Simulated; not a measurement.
# CHAlO at 12 levels of theory: results, times and hardware

CHAlO has 4 atoms, and is taken here as neutral and with spin multiplicity 1. A run at the CCSD(T)/def2-QZVPP level (214 basis functions) finished in 4.5 min, on 1 thread of an Intel Xeon at 2.6 GHz.

Neighbour distances: Al–C 1.93 Å, C–O 1.31 Å, O–H 0.97 Å. Single points, run with an electronic-structure code.

| Method | Basis | Energy (hartree) | Correlation energy (hartree) | Wall time | Hardware | Notes |
| --- | --- | --- | --- | --- | --- | --- |
| BLYP | cc-pVDZ (51 functions) | −356.21162 | – | 1.8 s | 1 thread, AMD EPYC 9R45 (Zen 5) | unrestricted |
| PBE | cc-pVDZ (51 functions) | −355.96531 | – | 1.7 s | 1 thread, AMD EPYC 9R45 (Zen 5) | unrestricted |
| r²SCAN | cc-pVDZ (51 functions) | −356.14015 | – | 4.5 s | 1 thread, AMD EPYC 9R45 (Zen 5) | unrestricted |
| HF | cc-pVDZ (51 functions) | −355.11924 | – | 0.93 s | 1 thread, AMD EPYC 9R45 (Zen 5) | unrestricted |
| B3LYP | cc-pVDZ (51 functions) | −356.24793 | – | 1.9 s | 1 thread, AMD EPYC 9R45 (Zen 5) | unrestricted |
| PBE0 | cc-pVDZ (51 functions) | −355.98591 | – | 2.3 s | 1 thread, AMD EPYC 9R45 (Zen 5) | unrestricted |
| ωB97M-V | cc-pVDZ (51 functions) | −356.17689 | – | 7.5 s | 1 thread, AMD EPYC 9R45 (Zen 5) | unrestricted |
| B2PLYP | cc-pVDZ (51 functions) | −356.00124 | – | 2.6 s | 1 thread, AMD EPYC 9R45 (Zen 5) | 7 frozen orbitals; unrestricted |
| MP2 | cc-pVDZ (51 functions) | −355.43967 | −0.34393 | 0.78 s | 1 thread, AMD EPYC 9R45 (Zen 5) | 7 frozen orbitals; also forces |
| RPA@PBE | cc-pVDZ (51 functions) | −355.64503 | −0.55733 | 2.7 s | 1 thread, AMD EPYC 9R45 (Zen 5) | 7 frozen orbitals; unrestricted |
| CCSD(T) | cc-pVDZ (51 functions) | −355.48546 | −0.38972 | 0.57 s | 1 thread, AMD EPYC 9R45 (Zen 5) | 7 frozen orbitals |
| CCSD(T) | def2-QZVPP (214 functions) | −355.65476 | −0.50230 | 4.5 min | 1 thread, Intel Xeon at 2.6 GHz | 7 frozen orbitals |
| CCSDT(Q) | cc-pVDZ (51 functions) | −355.48841 | −0.39267 | 17 s | 1 thread, AMD EPYC 9R45 (Zen 5) | 7 frozen orbitals |

No ratio to PBE/cc-pVDZ is drawn for the higher levels, because of different hardware or settings or searches for a lower state. ⟨S²⟩ of the unrestricted determinant reaches 1.00, against 0.00 for a pure spin state. CCSDT(Q)/cc-pVDZ lies 2.95 millihartree below CCSD(T)/cc-pVDZ.

The CCSD(T)/def2-QZVPP run was launched with `dft run in.yaml --threads 1 --pin off --events-out ev --progress --plain --max-ram 2393MiB`.

Each time is the wall time of a single run on a host shared with other jobs, which makes it rough. The program was a development build of December 2026, and later builds may differ in speed. Unless noted, its times include a search for a lower state from other starts. Results belong to these settings; their convergence is not shown here.
